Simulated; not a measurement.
# What HF and r²SCAN cost for C3H8FGeN

C3H8FGeN (SMILES FCCC=[N][GeH3]) has 14 atoms, and is taken here as neutral and with spin multiplicity 1. A run at the r²SCAN-D4/def2-SVP level (142 basis functions) finished in 2.3 s, on 4 threads of an Arm Neoverse V1. Every run below took under ten seconds.

Neighbour distances include: Ge–N 1.81 Å, C–F 1.37 Å, C–N 1.25 Å, C–C 1.50 to 1.53 Å. Single points, run with an electronic-structure code. Each run used 4 threads of an Arm Neoverse V1.

| Method | Basis | Energy (hartree) | Wall time | Notes |
| --- | --- | --- | --- | --- |
| r²SCAN-D4 | def2-SVP (142 functions) | −2350.07263 | 2.3 s | no search from other starts |
| HF | STO-3G (51 functions) | −2320.39404 | 0.22 s |  |

No ratio is drawn from the two times, since the runs differ in settings.

The r²SCAN-D4/def2-SVP run was launched with `dft run input.yaml --threads 4 --pin off --max-ram 7830MiB --events-out events.jsonl --progress --plain --runs-dir runs`.

Each time is the wall time of a single run on a host shared with other jobs, which makes it rough. The program was a development build of December 2026, and later builds may differ in speed. Unless noted, its times include a search for a lower state from other starts. The results hold for the settings shown, and need not be converged.
